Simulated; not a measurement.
# Sc2RuAu at 2 levels of theory: results, times and hardware

The system is a crystal of composition Sc2RuAu. A relaxation of cell and atoms at the r²SCAN level (4 atoms, 12×12×12 k mesh) needed 96 s, on 1 thread of an Arm Neoverse V1. Every run below took under five minutes.

Starting cell: 4 atoms, space group Fm-3m, edges of 4.652 Å, angles of 60°, 17.79 Å³ per atom. Relaxations of cell and atoms, run with an electronic-structure code. Settings: a 12×12×12 k mesh; no spin polarisation. Hardware for each run: 1 thread of an Arm Neoverse V1.

| Method | Basis | Relaxed volume (Å³/atom) | Gap (eV) | Wall time |
| --- | --- | --- | --- | --- |
| PBE | PAW, 420 eV | 18.00 | none | 45 s |
| r²SCAN | PAW, 500 eV | 17.69 | none | 96 s |

No ratio is drawn from the two times, since the runs differ in settings.

The r²SCAN run was launched with `dft run input.yaml --threads 1 --pin off --max-ram 2560MiB --backend cpu --events-out ev --progress --plain --runs-dir out`.

Times are wall-clock times, each measured once on a host shared with other jobs, which makes it rough. The program was a development build of December 2026, and later builds may differ in speed. Results belong to these settings; their convergence is not shown here.
